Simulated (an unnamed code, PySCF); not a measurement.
# Si2H4SCl2 at 10 levels of theory: results, times and hardware

Si2H4SCl2 (SMILES Cl[SiH2]S[SiH2]Cl) has 9 atoms, and is taken here as neutral and with spin multiplicity 1. A run at the CCSD(T)/def2-TZVPP level (266 basis functions) took 3.3 s in the unnamed code, on one NVIDIA H100 GPU and 2 threads of an AMD EPYC 7R13 (Zen 3).

Neighbour distances: Si–Cl 2.05 Å, Si–S 2.13 Å, Si–H 1.48 Å. Single points, run with the unnamed code.

| Method | Basis | Energy (hartree) | Correlation energy (hartree) | HOMO–LUMO gap (eV) | Dipole (D) | Wall time | Hardware | Notes |
| --- | --- | --- | --- | --- | --- | --- | --- | --- |
| PBE-D4 | def2-TZVPP (266 functions) | −1899.35769 | – | 5.48 | 0.53 | 4.6 s | 2 threads, AMD EPYC 7R13 (Zen 3) | also forces |
| r²SCAN-D4 | def2-TZVPP (266 functions) | −1900.06534 | – | 6.10 | 0.55 | 8.6 s | 2 threads, AMD EPYC 7R13 (Zen 3) | also forces |
| B3LYP-D4 | def2-TZVPP (266 functions) | −1900.30673 | – | 7.13 | 0.58 | 12 s | 2 threads, AMD EPYC 7R13 (Zen 3) | also forces |
| PBE0-D4 | def2-TZVPP (266 functions) | −1899.52520 | – | 7.55 | – | 7.5 s | 2 threads, AMD EPYC 7R13 (Zen 3) |  |
| ωB97M-V | def2-TZVPP (266 functions) | −1900.08976 | – | 11.52 | 0.57 | 22 s | 2 threads, AMD EPYC 7R13 (Zen 3) | also forces |
| B2PLYP | def2-TZVPP (266 functions) | −1899.56998 | – | – | – | 9.6 s | 2 threads, AMD EPYC 7R13 (Zen 3) | 25 frozen orbitals |
| MP2 | def2-QZVPP (470 functions) | −1897.87626 | −0.87172 | – | – | 3.9 s | 1 × NVIDIA H100 + 2 threads, AMD EPYC 7R13 (Zen 3) | 25 frozen orbitals |
| CCSD(T) | def2-TZVPP (266 functions) | −1897.85572 | −0.90594 | – | – | 3.3 s | 1 × NVIDIA H100 + 2 threads, AMD EPYC 7R13 (Zen 3) | 25 frozen orbitals |

With matching settings and hardware, r²SCAN-D4/def2-TZVPP took about 1.8 times as long as PBE-D4/def2-TZVPP, and ωB97M-V/def2-TZVPP about 4.6 times. No ratio to PBE-D4/def2-TZVPP is drawn for some of the others, since the runs differ in hardware or settings.

Neighbour distances at the start: Si–Cl 2.01 Å, Si–S 2.15 Å, Si–H 1.45 Å. Geometry optimisation, computed with the unnamed code. Settings: def2-TZVP (209 functions). PBE0-D4 took 19 s on one NVIDIA H100 GPU and 2 threads of an AMD EPYC 7R13 (Zen 3). Result: energy −1899.52436 hartree, dipole 0.58 D.

Another geometry was used too. Neighbour distances: Si–Cl 2.04 to 2.05 Å, Si–S 2.12 to 2.13 Å, Si–H 1.48 Å. Single points, computed with PySCF 2.14.0. Each one ran with 1 thread of an Intel Xeon Platinum 8488C (Sapphire Rapids).

| Method | Basis | Energy (hartree) | HOMO–LUMO gap (eV) | Dipole (D) | Notes |
| --- | --- | --- | --- | --- | --- |
| HF | def2-SVP (110 functions) | −1896.27969 | 13.93 | 1.95 | also forces |
| PBE0 | def2-SVP (110 functions) | −1898.84350 | 7.56 | 1.64 | also forces |
| B2PLYP | 6-311+G** (174 functions) | −1899.47110 | – | – | 25 frozen orbitals |

The CCSD(T)/def2-TZVPP run was launched with `dft run in.yaml --threads 2 --pin off --events-out ev --progress --plain --max-ram 22528MiB --backend cuda --devices 0, --max-vram 18GiB`.

Each time is the wall time of a single run on a shared host, where other jobs can slow it. Other jobs may have used the GPU too. The unnamed code was a development build of December 2026, and later builds may differ in speed. Unless noted, its times include a search for a lower state from other starts. Results belong to these settings; their convergence is not shown here.
